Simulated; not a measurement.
# How long does r²SCAN take for Sc2Cu3?

The system is a crystal of composition Sc2Cu3. A run at the r²SCAN level (10 atoms, 10×10×2 k mesh) finished in 49 s, on 1 thread of an Intel Xeon 6975P-C (Granite Rapids).

Cell: 10 atoms, space group P4/nmm, edges of 3.305, 3.305 and 14.938 Å, angles of 90°, 16.32 Å³ per atom. Single points with forces and stress, computed with an electronic-structure code. Settings: no spin polarisation. Each run used 1 thread of an Intel Xeon 6975P-C (Granite Rapids).
- PBE (plane waves to 420 eV with PAW; 6×6×2 mesh): 9.7 s; no gap, pressure 0.1 GPa, largest force 0.057 eV/Å
- r²SCAN (plane waves to 500 eV with PAW; 10×10×2 mesh): 49 s; no gap, pressure −2.5 GPa, largest force 0.265 eV/Å

No ratio is drawn from the two times, since the runs differ in settings.

The r²SCAN run was launched with `dft run input.yaml --threads 1 --pin off --max-ram 2560MiB --backend cpu --events-out ev --progress --plain --runs-dir out`.

Times are wall-clock times, each measured once on a shared host, where other jobs can slow it. The times of the program are those of a development build of December 2026. Results belong to these settings; their convergence is not shown here.
